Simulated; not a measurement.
# C2H3AlF: results and run times by method

C2H3AlF has 7 atoms, and is taken here with a charge of −1 and with spin multiplicity 1. A run at the r²SCAN-D4/def2-SVPD level (111 basis functions) finished in 0.82 s, on 2 threads of an Intel Xeon 6975P-C (Granite Rapids). Every run below took under ten seconds.

Neighbour distances: Al–F 1.75 Å, Al–C 2.09 Å, C–C 1.22 Å, C–H 1.07 Å. No bond of normal length joins C2HAlF, H and H, which come within 0.82 Å. Single points, run with an electronic-structure code. Each run used 2 threads of an Intel Xeon 6975P-C (Granite Rapids).
- r²SCAN-D4 (def2-SVPD, 111 functions; no search from other starts): 0.82 s; energy −419.95724 hartree, HOMO–LUMO gap 2.59 eV
- HF (STO-3G, 27 functions): 0.08 s; energy −413.27105 hartree

No ratio is drawn from the two times, since the runs differ in settings. The highest filled level lies above zero in at least one run, where the extra charge is then held only by the finite basis.

The r²SCAN-D4/def2-SVPD run was launched with `dft run input.yaml --threads 2 --pin off --max-ram 4350MiB --events-out events.jsonl --progress --plain --runs-dir runs`.

Each time is the wall time of a single run on a host shared with other jobs, which makes it rough. The program was a development build of December 2026, and later builds may differ in speed. Unless noted, its times include a search for a lower state from other starts. Results belong to these settings; their convergence is not shown here.
